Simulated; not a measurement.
# C6H3N3O at 3 levels of theory: results, times and hardware

C6H3N3O (SMILES N#Cc1ccnc(C=O)n1) has 13 atoms, and is taken here as neutral and with spin multiplicity 1. A run at the CCSD(T)/def2-SVP level (155 basis functions) took 2.2 min, on 2 threads of an Arm Neoverse V1. Every run below took under five minutes.

Neighbour distances: C–O 1.20 Å, C–N 1.16 to 1.33 Å, C–C 1.40 to 1.51 Å, C–H 1.09 to 1.12 Å. Single points, computed with an electronic-structure code. Each run used 2 threads of an Arm Neoverse V1.

| Method | Basis | Energy (hartree) | Correlation energy (hartree) | Wall time | Notes |
| --- | --- | --- | --- | --- | --- |
| MP2 | def2-TZVPP (352 functions) | −469.01646 | −1.70916 | 29 s | 10 frozen orbitals |
| CCSD(T) | def2-SVP (155 functions) | −468.26159 | −1.49018 | 2.2 min | 10 frozen orbitals |

No cost ratio is given, since the runs differ in settings.

Another geometry was used too. Neighbour distances: C–O 1.20 Å, C–N 1.14 to 1.33 Å, C–C 1.39 to 1.49 Å, C–H 1.08 to 1.11 Å. Single point, computed with an electronic-structure code. Settings: def2-SVP (155 functions); no search from other starts. r²SCAN-D4 took 5.1 s on 2 threads of an Arm Neoverse V1. Result: energy −469.26649 hartree, HOMO–LUMO gap 2.84 eV.

The CCSD(T)/def2-SVP run was launched with `dft run input.yaml --threads 2 --pin off --max-ram 5220MiB --events-out events.jsonl --progress --plain --runs-dir runs`.

Times are wall-clock times, each measured once on a shared host, where other jobs can slow it. The times of the program are those of a development build of December 2026. Unless noted, its times include a search for a lower state from other starts. The results hold for the settings shown, and need not be converged.
